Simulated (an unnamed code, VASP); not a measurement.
# What PBE0 cost for Ca2BN2Cl

The system is a periodic cell of composition Ca2BN2Cl. A run at the PBE0 level (24 atoms, 2×6×2 k mesh) finished in 4.3 min in the unnamed code, on 6 threads of an Intel Xeon Platinum 8375C (Ice Lake).

Cell: 24 atoms, space group Pnma, edges of 11.731, 3.920 and 9.045 Å, angles of 90°, 17.33 Å³ per atom. Single points with forces, stress and field gradients, computed with VASP 6.6.1. Settings: a 3×7×3 k mesh; no spin polarisation.
- PBE (plane waves to 520 eV with PAW (B, Ca_sv, Cl, N)): gap 3.35 eV, pressure 0.0 GPa, largest force 0.025 eV/Å
- r²SCAN (plane waves to 580 eV with PAW (B, Ca_sv, Cl, N)): gap 3.80 eV, pressure −1.4 GPa, largest force 0.384 eV/Å

Another cell: 24 atoms, space group Pnma, edges of 11.637, 3.890 and 8.988 Å, angles of 90°, 16.95 Å³ per atom. Single points with forces, stress, DOS, Bader charges, populations and fields on a grid, computed with the unnamed code. Settings: no spin polarisation. Each one ran with 6 threads of an Intel Xeon Platinum 8375C (Ice Lake).
- r²SCAN (plane waves to 500 eV with PAW (an earlier set); 4×8×4 mesh; also bands on a path): 2.2 min; gap 3.88 eV, pressure 0.0 GPa, largest force 0.005 eV/Å
- PBE0 (plane waves to 420 eV with PAW (an earlier set); 2×6×2 mesh): 4.3 min; gap 5.27 eV, pressure 0.1 GPa, largest force 0.187 eV/Å

No cost ratio is given, since the runs differ in settings.

Starting cell: 24 atoms, space group Pnma, edges of 11.658, 3.891 and 8.965 Å, angles of 90°, 16.94 Å³ per atom. Relaxation of cell and atoms, run with the unnamed code. Settings: plane waves to 500 eV with PAW (an earlier set); a 2×6×4 k mesh; no spin polarisation. r²SCAN took 2.5 min on 6 threads of an Intel Xeon Platinum 8375C (Ice Lake). Result: relaxed volume 16.95 Å³/atom, gap 3.88 eV.

The PBE0 run was launched with `dft run input.yaml --threads 6 --pin off --max-ram 14336MiB --backend cpu --events-out ev --progress --plain --runs-dir out`.

Each time is the wall time of a single run on a host shared with other jobs, which makes it rough. The times of the unnamed code are those of a development build of December 2026. Gaps are read on the k mesh, which can miss the band edges. Results belong to these settings; their convergence is not shown here.
